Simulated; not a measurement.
# How long does CCSD(T) take for C2H3F3O?

C2H3F3O (SMILES OC(F)(F)CF) has 9 atoms, and is taken here as neutral and with spin multiplicity 1. A run at the CCSD(T)/def2-SVP level (99 basis functions) took 20 s, on 2 threads of an Intel Xeon at 2.5 GHz (Skylake/Cascade Lake).

Neighbour distances include: C–F 1.37 to 1.38 Å, C–O 1.36 Å, C–C 1.52 Å, O–H 0.98 Å. Single points, computed with an electronic-structure code. Each run used 2 threads of an Intel Xeon at 2.5 GHz (Skylake/Cascade Lake).

| Method | Basis | Energy (hartree) | Correlation energy (hartree) | HOMO–LUMO gap (eV) | Dipole (D) | Wall time | Notes |
| --- | --- | --- | --- | --- | --- | --- | --- |
| PBE0 | def2-SVPD (156 functions) | −452.01466 | – | 10.54 | 1.22 | 7.5 s | also forces |
| MP2 | def2-TZVPP (228 functions) | −452.17585 | −1.31191 | – | – | 11 s | 6 frozen orbitals |
| CCSD(T) | def2-SVP (99 functions) | −451.36322 | −1.05570 | – | – | 20 s | 6 frozen orbitals |

No ratio to PBE0/def2-SVPD is drawn for MP2/def2-TZVPP or CCSD(T)/def2-SVP, since the runs differ in settings.

Another geometry was used too. Neighbour distances include: C–F 1.36 to 1.38 Å, C–O 1.33 Å, C–C 1.53 Å, O–H 0.97 Å. Single point, computed with an electronic-structure code. Settings: def2-SVP (99 functions); no search from other starts. r²SCAN-D4 took 2.8 s on 2 threads of an Intel Xeon at 2.5 GHz (Skylake/Cascade Lake). Result: energy −452.21938 hartree.

The CCSD(T)/def2-SVP run was launched with `dft run input.yaml --threads 2 --pin off --max-ram 4350MiB --events-out events.jsonl --progress --plain --runs-dir runs`.

Each time is the wall time of a single run on a shared host, where other jobs can slow it. The times of the program are those of a development build of December 2026. Unless noted, its times include a search for a lower state from other starts. Results belong to these settings; their convergence is not shown here.
